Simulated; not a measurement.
# The cost of calculations on CH2MgO

CH2MgO has 5 atoms, and is taken here as neutral and with spin multiplicity 1. A run at the CCSD(T)/def2-TZVPP level (122 basis functions) needed 51 s, on 4 threads of an Arm Neoverse N1.

Neighbour distances: Mg–C 2.30 Å, C–O 1.19 Å, C–H 0.99 Å. No bond of normal length joins CHMgO and H, which come within 1.64 Å. The geometry need not be a minimum. Single points with forces, computed with an electronic-structure code. Settings: def2-TZVPP (122 functions). Hardware for each run: 4 threads of an Arm Neoverse N1.

| Method | Energy (hartree) | Correlation energy (hartree) | HOMO–LUMO gap (eV) | Dipole (D) | Wall time | Notes |
| --- | --- | --- | --- | --- | --- | --- |
| PBE-D4 | −314.29152 | – | – | 1.89 | 1.1 s |  |
| r²SCAN-D4 | −314.44111 | – | – | 1.87 | 2.3 s |  |
| HSE06-D4 | −314.28367 | – | – | 1.81 | 1.5 s |  |
| PBE0-D4 | −314.29419 | – | 2.95 | 1.79 | 1.2 s |  |
| ωB97M-V | −314.46983 | – | – | 1.67 | 4.6 s |  |
| CCSD(T) | −314.04870 | −0.65750 | – | – | 51 s | 3 frozen orbitals |

With matching settings and hardware, r²SCAN-D4 took about 2.1 times as long as PBE-D4, ωB97M-V about 4.2 times and CCSD(T) about 46 times.

The CCSD(T) run was launched with `dft run in.yaml --threads 4 --pin off --events-out ev --progress --plain --max-ram 5222MiB`.

Each time is the wall time of a single run on a shared host, where other jobs can slow it. The program was a development build of December 2026, and later builds may differ in speed. Unless noted, its times include a search for a lower state from other starts. The results hold for the settings shown, and need not be converged.
